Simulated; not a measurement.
# C10H12CoF6O6: results and run times by method

C10H12CoF6O6 has 35 atoms, and is taken here with a charge of −1 and with spin multiplicity 3, which need not be its ground state. A run at the PBE0-D4/def2-TZVP level (799 basis functions) needed 23 s, on one NVIDIA H100 GPU and 2 threads of an AMD EPYC 7R13 (Zen 3), building on an earlier run. Every run below took under a minute.

Neighbour distances include: Co–O 1.97 to 2.39 Å, C–F 1.36 to 1.37 Å, C–O 1.29 Å, C–C 1.41 to 1.52 Å. No bond of normal length joins C10H10CoF6O5 and H2O, which come within 1.86 Å. Single points, run with an electronic-structure code. Settings: def2-TZVP (799 functions); unrestricted; no search from other starts; density fitting; started from an earlier run. Each run used one NVIDIA H100 GPU and 2 threads of an AMD EPYC 7R13 (Zen 3).

| Method | Energy (hartree) | Wall time |
| --- | --- | --- |
| PBE-D4 | −2820.59798 | 8.6 s |
| PBE0-D4 | −2820.57244 | 23 s |

No ratio is drawn from the two times, because of a start from an earlier run. The highest filled level lies above zero in at least one run, where the extra charge is then held only by the finite basis. ⟨S²⟩ of the unrestricted determinant reaches 2.70, against 2.00 for a pure spin state.

The PBE0-D4 run was launched with `dft run in.yaml --threads 2 --pin off --events-out ev --progress --plain --max-ram 22528MiB --backend cuda --devices 0, --max-vram 18GiB`.

Each time is the wall time of a single run on a host shared with other jobs, which makes it rough. Other jobs may have used the GPU too. The program was a development build of December 2026, and later builds may differ in speed. The results hold for the settings shown, and need not be converged.
